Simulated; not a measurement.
# How long does CCSD(T) take for C3H2N4?

C3H2N4 (SMILES N#Cc1cnn[nH]1) has 9 atoms, and is taken here as neutral and with spin multiplicity 1. A run at the CCSD(T)/def2-SVP level (108 basis functions) needed 33 s, on 2 threads of an Intel Xeon at 2.5 GHz (Skylake/Cascade Lake). Every run below took under a minute.

Neighbour distances include: N–N 1.29 to 1.32 Å, C–N 1.16 to 1.36 Å, C–C 1.39 to 1.41 Å, N–H 1.01 Å. Single points, run with an electronic-structure code. Each one ran with 2 threads of an Intel Xeon at 2.5 GHz (Skylake/Cascade Lake).
- MP2 (def2-TZVPP, 245 functions; 7 frozen orbitals): 19 s; energy −333.86512 hartree, correlation energy −1.24638 hartree
- CCSD(T) (def2-SVP, 108 functions; 7 frozen orbitals): 33 s; energy −333.31470 hartree, correlation energy −1.08275 hartree

No ratio is drawn from the two times, since the runs differ in settings.

Another geometry was used too. Neighbour distances include: N–N 1.28 to 1.32 Å, C–N 1.15 to 1.36 Å, C–C 1.39 to 1.40 Å, N–H 1.01 Å. Single point, run with an electronic-structure code. Settings: def2-SVP (108 functions); no search from other starts. r²SCAN-D4 took 3.6 s on 2 threads of an Intel Xeon at 2.5 GHz (Skylake/Cascade Lake). Result: energy −334.03135 hartree, HOMO–LUMO gap 4.42 eV.

The CCSD(T)/def2-SVP run was launched with `dft run input.yaml --threads 2 --pin off --max-ram 5220MiB --events-out events.jsonl --progress --plain --runs-dir runs`.

Times are wall-clock times, each measured once on a shared host, where other jobs can slow it. The times of the program are those of a development build of December 2026. Unless noted, its times include a search for a lower state from other starts. Results belong to these settings; their convergence is not shown here.
